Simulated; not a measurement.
What r²SCAN and CCSD(T) cost for CH7BN2Si2

CH7BN2Si2 has 13 atoms, and is taken here as neutral and with spin multiplicity 1. A run at the CCSD(T)/def2-SVP level (127 basis functions) took 42 s, on 2 threads of an Intel Xeon at 2.5 GHz (Skylake/Cascade Lake). Every run below took under a minute.

Neighbour distances include: Si–N 1.72 to 1.77 Å, Si–C 1.90 Å, B–Si 2.07 Å, C–N 1.21 Å. Single points, run with an electronic-structure code. Each one ran with 2 threads of an Intel Xeon at 2.5 GHz (Skylake/Cascade Lake).

Method   Basis                       Energy (hartree)  Correlation energy (hartree)  Wall time  Notes
MP2      def2-TZVPP (306 functions)  −754.39506        −0.92729                      40 s       14 frozen orbitals
CCSD(T)  def2-SVP (127 functions)    −753.89251        −0.84011                      42 s       14 frozen orbitals

No cost ratio is given, since the runs differ in settings.

Another geometry was used too. Neighbour distances include: Si–N 1.71 to 1.77 Å, Si–C 1.87 Å, B–Si 2.04 Å, C–N 1.19 Å. Single point, computed with an electronic-structure code. Settings: def2-SVP (127 functions); no search from other starts. r²SCAN-D4 took 6.9 s on 2 threads of an Intel Xeon at 2.5 GHz (Skylake/Cascade Lake). Result: energy −755.17717 hartree, HOMO–LUMO gap 4.32 eV.

The CCSD(T)/def2-SVP run was launched with:
    dft run input.yaml --threads 2 --pin off --max-ram 5220MiB --events-out events.jsonl --progress --plain --runs-dir runs

Times are wall-clock times, each measured once on a shared host, where other jobs can slow it. The times of the program are those of a development build of December 2026. Unless noted, its times include a search for a lower state from other starts. Results belong to these settings; their convergence is not shown here.
